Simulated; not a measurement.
# Timings for C18H54Si8: PBE and PBE0

C18H54Si8 has 80 atoms, and is taken here with a charge of −1 and with spin multiplicity 2. A run at the PBE0-D4/def2-SVP level (666 basis functions) finished in 15 s, on one NVIDIA H100 GPU and 2 threads of an AMD EPYC 7R13 (Zen 3). Every run below took under a minute.

Neighbour distances: Si–Si 2.36 Å, Si–C 1.89 to 1.91 Å, C–H 1.10 Å. Single points, run with an electronic-structure code. Settings: def2-SVP (666 functions); unrestricted; no search from other starts; density fitting. Hardware for each run: one NVIDIA H100 GPU and 2 threads of an AMD EPYC 7R13 (Zen 3).

| Method | Energy (hartree) | Wall time | Notes |
| --- | --- | --- | --- |
| PBE-D4 | −3031.18146 | 10 s | started from an earlier run |
| PBE0-D4 | −3031.58525 | 15 s |  |

No ratio is drawn from the two times, since the runs differ in settings. The highest filled level lies above zero in at least one run, where the extra charge is then held only by the finite basis.

The PBE0-D4 run was launched with `dft run in.yaml --threads 2 --pin off --events-out ev --progress --plain --max-ram 32768MiB --backend cuda --devices 0, --max-vram 18GiB`.

Times are wall-clock times, each measured once on a host shared with other jobs, which makes it rough. Other jobs may have used the GPU too. The program was a development build of December 2026, and later builds may differ in speed. The results hold for the settings shown, and need not be converged.
